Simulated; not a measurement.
# What PBE and RPA@PBE cost for Mo3Se8

Mo3Se8 has 11 atoms, and is taken here as neutral and with spin multiplicity 1. A run at the RPA@PBE/def2-TZVP level (504 basis functions) took 8.0 s, on one NVIDIA H100 GPU and 2 threads of an AMD EPYC 7R13 (Zen 3), building on an earlier run.

Neighbour distances: Mo–Mo 2.60 to 2.79 Å, Mo–Se 2.25 to 2.82 Å, Se–Se 2.40 Å. Single points, run with an electronic-structure code. Settings: def2-TZVP (504 functions); no search from other starts; core potential; started from an earlier run. Hardware for each run: one NVIDIA H100 GPU and 2 threads of an AMD EPYC 7R13 (Zen 3).

| Method | Energy (hartree) | Correlation energy (hartree) | HOMO–LUMO gap (eV) | Dipole (D) | Wall time | Notes |
| --- | --- | --- | --- | --- | --- | --- |
| PBE-D4 | −19414.89215 | – | 1.05 | 3.81 | 4.0 s | density fitting; also forces |
| r²SCAN-D4 | −19417.63318 | – | 1.21 | – | 5.5 s | density fitting |
| PBE0-D4 | −19415.28402 | – | 2.51 | – | 6.5 s | density fitting |
| MP2 | −19405.47233 | −3.94119 | – | – | 24 s | 72 frozen orbitals |
| RPA@PBE | −19406.42080 | −5.13922 | – | – | 8.0 s | 72 frozen orbitals |

No ratio to PBE-D4 is drawn for the higher levels, since the runs differ in settings.

The RPA@PBE run was launched with `dft run in.yaml --threads 2 --pin off --events-out ev --progress --plain --max-ram 31744MiB --backend cuda --devices 0, --max-vram 18GiB`.

Each time is the wall time of a single run on a shared host, where other jobs can slow it. Other jobs may have used the GPU too. The times of the program are those of a development build of December 2026. Results belong to these settings; their convergence is not shown here.
